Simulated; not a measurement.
# The cost of calculations on CF2SiTe

CF2SiTe (SMILES FC1=[Si]=[Te]1F) has 5 atoms, and is taken here as neutral and with spin multiplicity 1. A run at the r²SCAN-D4/def2-SVP level (86 basis functions) took 3.9 s, on 1 thread of an Arm Neoverse V2. Every run below took under ten seconds.

Neighbour distances include: Si–Te 2.66 Å, Te–F 2.07 Å, C–Te 2.07 Å, Si–C 1.79 Å. Single points, computed with an electronic-structure code. Each one ran with 1 thread of an Arm Neoverse V2.

| Method | Basis | Energy (hartree) | HOMO–LUMO gap (eV) | Wall time | Notes |
| --- | --- | --- | --- | --- | --- |
| r²SCAN-D4 | def2-SVP (86 functions) | −794.91257 | 3.17 | 3.9 s | no search from other starts; core potential |
| HF | STO-3G (51 functions) | −7066.05837 | – | 1.3 s |  |

No ratio is drawn from the two times, since the runs differ in settings.

The r²SCAN-D4/def2-SVP run was launched with `dft run input.yaml --threads 1 --pin off --max-ram 2610MiB --events-out events.jsonl --progress --plain --runs-dir runs`.

Times are wall-clock times, each measured once on a host shared with other jobs, which makes it rough. The program was a development build of December 2026, and later builds may differ in speed. Unless noted, its times include a search for a lower state from other starts. The results hold for the settings shown, and need not be converged.
